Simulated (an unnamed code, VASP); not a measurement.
# Timings for Ca2SeO: PBE, G₀W₀@PBE and more

The system is a crystal of composition Ca2SeO. A run at the G₀W₀@PBE level (4 atoms, 4×4×4 k mesh) took 19 min in the unnamed code, on 2 threads of an Intel Xeon at 2.5 GHz (Skylake/Cascade Lake).

Cell: 4 atoms, space group R-3m, edges of 6.658 Å, angles of 32.9°, 19.35 Å³ per atom. Single points, computed with the unnamed code. Settings: no spin polarisation.

| Method | Basis | k mesh | Gap (eV) | Pressure (GPa) | Largest force (eV/Å) | Wall time | Hardware | Notes |
| --- | --- | --- | --- | --- | --- | --- | --- | --- |
| PBE | PAW, 420 eV | 8×8×8 | 1.69 | 1.2 | 0.025 | 4.6 s | 2 threads, Arm Neoverse V2 | also forces, stress and bands on a path |
| r²SCAN | PAW, 500 eV | 6×6×6 | 2.11 | 0.0 | 0.001 | 5.2 s | 4 threads, Arm Neoverse N1 | also forces and stress |
| HSE06 | PAW, 420 eV | 4×4×4 | 2.69 | 0.3 | 0.027 | 30 s | 4 threads, Arm Neoverse N1 | also forces and stress |
| G₀W₀@HSE06 | PAW, 420 eV | 4×4×4 | 3.83 | – | – | 10 min | 2 threads, Intel Xeon at 2.5 GHz (Skylake/Cascade Lake) | 291 empty bands; screening to 140 eV; contour deformation |
| G₀W₀@LDA | PAW, 420 eV | 4×4×4 | 3.30 | – | – | 5.4 min | 2 threads, Intel Xeon at 2.5 GHz (Skylake/Cascade Lake) | 291 empty bands; screening to 140 eV; contour deformation |
| G₀W₀@PBE | PAW, 420 eV | 4×4×4 | 3.48 | – | – | 19 min | 2 threads, Intel Xeon at 2.5 GHz (Skylake/Cascade Lake) | 534 empty bands; screening to 210 eV; contour deformation |

No ratio to PBE is drawn for the higher levels, since the runs differ in hardware and settings. The 3.83 eV of G₀W₀@HSE06 is a quasiparticle gap; its starting point has 2.69 eV.

The cell is the same as above. Single points, computed with VASP 6.6.1. Settings: a 4×4×4 k mesh; no spin polarisation.

| Method | Basis | Gap (eV) | Pressure (GPa) | Largest force (eV/Å) | Notes |
| --- | --- | --- | --- | --- | --- |
| PBE | PAW (Ca_sv, O, Se), 600 eV | 1.67 | 1.6 | 0.041 | also forces and stress |
| r²SCAN | PAW (Ca_sv, O, Se), 660 eV | 2.09 | 0.5 | 0.016 | also forces, stress and fields on a grid |
| G₀W₀@PBE | PAW (Ca_sv_GW, O_GW, Se_GW), 500 eV | 3.19 | – | – | 60 bands; screening to 100 eV; PRECFOCK = Fast |

The 3.19 eV of G₀W₀@PBE is a quasiparticle gap; its starting point has 1.67 eV.

Starting cell: 4 atoms, space group R-3m, edges of 6.711 Å, angles of 32.8°, 19.70 Å³ per atom. Relaxation of cell and atoms, run with VASP 6.6.1. Settings: plane waves to 660 eV with PAW (Ca_sv, O, Se); an 8×8×8 k mesh; no spin polarisation. r²SCAN result: relaxed volume 19.46 Å³/atom, gap 2.12 eV.

The G₀W₀@PBE (unnamed code) run was launched with `dft run input.yaml --threads 2 --pin off --max-ram 3686MiB --backend cpu --events-out ev --progress --plain --runs-dir out`.

Times are wall-clock times, each measured once on a shared host, where other jobs can slow it. The unnamed code was a development build of December 2026, and later builds may differ in speed. Gaps are read on the k mesh, which can miss the band edges. The results hold for the settings shown, and need not be converged.
